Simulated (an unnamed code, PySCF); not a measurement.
# How long does PBE0 take for C5H10FN?

C5H10FN (SMILES CC1C(N)CC1F) has 17 atoms, and is taken here as neutral and with spin multiplicity 1. A TDDFT calculation at the PBE0/def2-SVPD level (223 basis functions) took 35 s in PySCF, on 1 thread of an Arm Neoverse V2.

Neighbour distances include: C–F 1.38 Å, C–N 1.45 Å, C–C 1.52 to 1.55 Å, N–H 1.01 Å. Single points, computed with the unnamed code. Hardware for each run: 4 threads of an Arm Neoverse V1.

| Method | Basis | Energy (hartree) | Notes |
| --- | --- | --- | --- |
| r²SCAN-D4 | def2-SVP (148 functions) | −350.65836 | no search from other starts |
| HF | STO-3G (45 functions) | −344.61952 |  |

Another geometry was used too. Neighbour distances include: C–F 1.37 Å, C–N 1.44 Å, C–C 1.52 to 1.55 Å, N–H 1.01 Å. TDDFT calculation with polarisability, run with PySCF 2.14.0 (with in-house routines). Settings: def2-SVPD (223 functions); density fitting. PBE0 (6 singlets and 2 triplets) took 35 s on 1 thread of an Arm Neoverse V2. Result: lowest singlet excitation 6.13 eV, HOMO–LUMO gap 7.48 eV.

The r²SCAN-D4/def2-SVP run was launched with `dft run input.yaml --threads 4 --pin off --max-ram 7830MiB --events-out events.jsonl --progress --plain --runs-dir runs`.

Each time is the wall time of a single run on a shared host, where other jobs can slow it. The results hold for the settings shown, and need not be converged.
